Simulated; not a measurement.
# HgSi2H6: results and run times by method

HgSi2H6 has 9 atoms, and is taken here with a charge of +1 and with spin multiplicity 2. A run at the PBE0-D4/def2-TZVP level (153 basis functions) finished in 3.2 s, on 4 threads of an Arm Neoverse V1, building on an earlier run. Every run below took under ten seconds.

Neighbour distances: Hg–Si 2.51 Å, Si–H 1.50 Å. Single points, run with an electronic-structure code. Settings: def2-TZVP (153 functions); unrestricted; no search from other starts; core potential; started from an earlier run. Each run used 4 threads of an Arm Neoverse V1.
- PBE-D4: 2.4 s; energy −735.51250 hartree
- r²SCAN-D4: 7.0 s; energy −735.79536 hartree
- PBE0-D4: 3.2 s; energy −735.53287 hartree

No ratio to PBE-D4 is drawn for r²SCAN-D4 or PBE0-D4, because of a start from an earlier run.

The PBE0-D4 run was launched with `dft run in.yaml --threads 4 --pin off --events-out ev --progress --plain --max-ram 3916MiB`.

Times are wall-clock times, each measured once on a host shared with other jobs, which makes it rough. The program was a development build of December 2026, and later builds may differ in speed. Results belong to these settings; their convergence is not shown here.
